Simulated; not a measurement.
# How long does HSE06 take for Mg64CO64?

The system is a supercell of composition Mg64CO64. A run at the HSE06 level (129 atoms, 1×1×1 k mesh) finished in 66 s, on one NVIDIA H100 GPU and 4 threads of an AMD EPYC 7R13 (Zen 3), building on an earlier run. Every run below took under five minutes.

Cell: 129 atoms, edges of 12.033 Å, angles of 60°, 9.55 Å³ per atom. Single points with forces, run with an electronic-structure code. Settings: a 1×1×1 k mesh; spin-polarised; total moment held. Hardware for each run: one NVIDIA H100 GPU and 4 threads of an AMD EPYC 7R13 (Zen 3).

| Method | Basis | Gap (eV) | Largest force (eV/Å) | Net moment (μB) | Wall time | Notes |
| --- | --- | --- | --- | --- | --- | --- |
| PBE | PAW (an earlier set), 420 eV | 1.66 | 0.017 | 2.00 | 2.5 s | started from an earlier run |
| r²SCAN | PAW (an earlier set), 500 eV | 2.50 | 0.233 | 2.00 | 4.6 s |  |
| HSE06 | PAW (an earlier set), 420 eV | 3.54 | 0.754 | 2.00 | 66 s | started from an earlier run; also populations, field gradients and analysis of states |

No ratio to PBE is drawn for r²SCAN or HSE06, since the runs differ in settings. From PBE to HSE06 the gap goes from 1.66 to 3.54 eV.

Each time is the wall time of a single run on a host shared with other jobs, which makes it rough. Other jobs may have used the GPU too. The program was a development build of December 2026, and later builds may differ in speed. With spin, its times can include a search for a lower state. Gaps lie between the cell's highest filled and lowest empty level on the k mesh. The results hold for the settings shown, and need not be converged.
